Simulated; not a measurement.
The cost of calculations on C2H2Cl2O

C2H2Cl2O has 7 atoms, and is taken here with a charge of −1 and with spin multiplicity 2. A run at the ωB97X/aug-pcseg-2 level (284 basis functions) finished in 5.2 min, on 2 threads of an Arm Neoverse V2. Every run below took under ten minutes.

Neighbour distances: C–Cl 1.75 Å, C–O 1.37 to 1.44 Å, C–C 1.45 Å, C–H 1.09 Å. Single point with forces, run with an electronic-structure code. Settings: aug-pcseg-2 (284 functions); unrestricted. ωB97X took 5.2 min on 2 threads of an Arm Neoverse V2. Result: energy −1073.03297 hartree.

Another geometry was used too. Neighbour distances: C–Cl 1.76 to 1.78 Å, C–O 1.14 to 1.28 Å, C–C 1.35 Å, C–H 0.94 to 1.24 Å. The geometry need not be a minimum. Single point, run with an electronic-structure code. Settings: def2-SVP (88 functions); restricted open-shell. PBEsol-D3(BJ) took 3.6 s on 2 threads of an Arm Neoverse V2. Result: energy −1069.87464 hartree.

The ωB97X/aug-pcseg-2 run was launched with:
    dft run in.yaml --threads 2 --pin off --events-out ev --progress --plain --max-ram 4352MiB

Each time is the wall time of a single run on a host shared with other jobs, which makes it rough. The program was a development build of December 2026, and later builds may differ in speed. Unless noted, its times include a search for a lower state from other starts. The results hold for the settings shown, and need not be converged.
